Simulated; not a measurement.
The cost of calculations on TaNH5O2F3

TaNH5O2F3 has 12 atoms, and is taken here as neutral and with spin multiplicity 1. A geometry optimisation at the PBE0/def2-SVP level (141 basis functions) needed 90 s, on 4 threads of an Arm Neoverse V1. Every run below took under five minutes.

Neighbour distances at the start include: Ta–F 1.88 to 1.89 Å, Ta–O 1.86 Å, Ta–N 2.10 Å, O–H 0.96 to 0.99 Å. No bond of normal length joins TaNH3OF3 and H2O, which come within 2.26 Å. Geometry optimisation, run with an electronic-structure code. Settings: def2-SVP (141 functions); core potential. PBE0 took 90 s on 4 threads of an Arm Neoverse V1. Result: energy −564.16560 hartree, dipole 3.42 D.

Neighbour distances at the start include: Ta–F 1.87 to 1.90 Å, Ta–O 1.89 Å, Ta–N 2.10 Å, O–H 0.96 to 0.99 Å. No bond of normal length joins TaNH3OF3 and H2O, which come within 2.26 Å. Geometry optimisation, run with an electronic-structure code. Settings: def2-SVP (141 functions); core potential. B3LYP-D4 took 64 s on 4 threads of an Arm Neoverse V1. Result: energy −564.71801 hartree, dipole 7.28 D.

The PBE0 run was launched with:
    dft run input.yaml --threads 4 --pin off --max-ram 5120MiB --backend cpu --events-out ev --progress --plain --runs-dir out

Each time is the wall time of a single run on a host shared with other jobs, which makes it rough. The program was a development build of December 2026, and later builds may differ in speed. Unless noted, its times include a search for a lower state from other starts. The results hold for the settings shown, and need not be converged.
